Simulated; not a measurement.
# The cost of calculations on Hf4Si4O15

The system is a supercell of composition Hf4Si4O15 with a charge of +1 per cell. A run at the HSE06 level (23 atoms, 1×1×1 shifted k mesh) took 39 s, on 8 threads of an AMD EPYC 7R43 (Zen 3), building on an earlier run. Every run below took under a minute.

Cell: 23 atoms, edges of 6.647, 6.647 and 6.015 Å, angles of 90°, 11.55 Å³ per atom. Single points with forces, run with an electronic-structure code. Settings: a 1×1×1 shifted k mesh; spin-polarised; total moment held. Each run used 8 threads of an AMD EPYC 7R43 (Zen 3).
- PBE (plane waves to 550 eV with PAW (an earlier set)): 5.1 s; gap 1.50 eV, largest force 0.030 eV/Å, net moment 1.00 μB
- r²SCAN (plane waves to 500 eV with PAW (an earlier set)): 11 s; gap 2.09 eV, largest force 0.432 eV/Å, net moment 1.00 μB
- HSE06 (plane waves to 420 eV with PAW (an earlier set); started from an earlier run; also populations, field gradients and analysis of states): 39 s; gap 2.79 eV, largest force 0.623 eV/Å, net moment 1.00 μB

No ratio to PBE is drawn for r²SCAN or HSE06, since the runs differ in settings.

The HSE06 run was launched with `dft run input.yaml --threads 8 --pin off --max-ram 18841MiB --backend cpu --events-out ev --progress --plain --runs-dir out`.

Times are wall-clock times, each measured once on a shared host, where other jobs can slow it. The program was a development build of December 2026, and later builds may differ in speed. With spin, its times can include a search for a lower state. Gaps lie between the cell's highest filled and lowest empty level on the k mesh. The 1×1×1 mesh is coarse, and a denser one would cost more. Results belong to these settings; their convergence is not shown here.
